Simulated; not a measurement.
C3H9F6Ge3N3 at 3 levels of theory: results, times and hardware

C3H9F6Ge3N3 has 24 atoms, and is taken here as neutral and with spin multiplicity 3, which need not be its ground state. A run at the PBE0-D4/def2-TZVP level (570 basis functions) took 30 s, on one NVIDIA H100 GPU and 2 threads of an AMD EPYC 7R13 (Zen 3). Every run below took under a minute.

Neighbour distances: Ge–F 1.75 Å, Ge–N 1.82 Å, C–N 1.48 Å, C–H 1.11 Å. Single points, run with an electronic-structure code. Settings: def2-TZVP (570 functions); unrestricted; no search from other starts; density fitting. Hardware for each run: one NVIDIA H100 GPU and 2 threads of an AMD EPYC 7R13 (Zen 3).

Method     Energy (hartree)  Wall time  Notes
PBE-D4     −7112.79374       26 s       started from an earlier run
r²SCAN-D4  −7114.20308       26 s       started from an earlier run
PBE0-D4    −7112.93517       30 s

No ratio to PBE-D4 is drawn for r²SCAN-D4 or PBE0-D4, because of different settings or a start from an earlier run. A busy host probably lengthened the runs of PBE-D4, r²SCAN-D4 and PBE0-D4.

The PBE0-D4 run was launched with:
    dft run in.yaml --threads 2 --pin off --events-out ev --progress --plain --max-ram 32768MiB --backend cuda --devices 0, --max-vram 18GiB

Each time is the wall time of a single run on a shared host, where other jobs can slow it. Other jobs may have used the GPU too. The times of the program are those of a development build of December 2026. Results belong to these settings; their convergence is not shown here.
